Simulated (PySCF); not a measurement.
C6H9BrF2 at 2 levels of theory: results, times and hardware

C6H9BrF2 (SMILES FCCC=C(CF)CBr) has 18 atoms, and is taken here as neutral and with spin multiplicity 1. A run at the B3LYP/def2-SVP level (189 basis functions) needed 14 s in PySCF, on 1 thread of an Intel Xeon 6975P-C (Granite Rapids). Every run below took under a minute.

Neighbour distances: C–Br 1.98 Å, C–F 1.37 to 1.38 Å, C–C 1.33 to 1.53 Å, C–H 1.08 to 1.10 Å. NMR calculation, computed with PySCF 2.14.0 (with in-house routines). Settings: 6-31G* (162 functions); density fitting. B97-2 took 21 s on 1 thread of an Intel Xeon 6975P-C (Granite Rapids). Result: mean C shielding 111.2 ppm, mean H shielding 28.09 ppm, HOMO–LUMO gap 6.31 eV.

The geometry is the same as above. Single point, run with PySCF 2.14.0 (with in-house routines). Settings: def2-SVP (189 functions); density fitting. B3LYP took 14 s on 1 thread of an Intel Xeon 6975P-C (Granite Rapids). Result: energy −3007.25640 hartree, HOMO–LUMO gap 6.23 eV, dipole 0.68 D.

Each time is the wall time of a single run on a host shared with other jobs, which makes it rough. The results hold for the settings shown, and need not be converged.
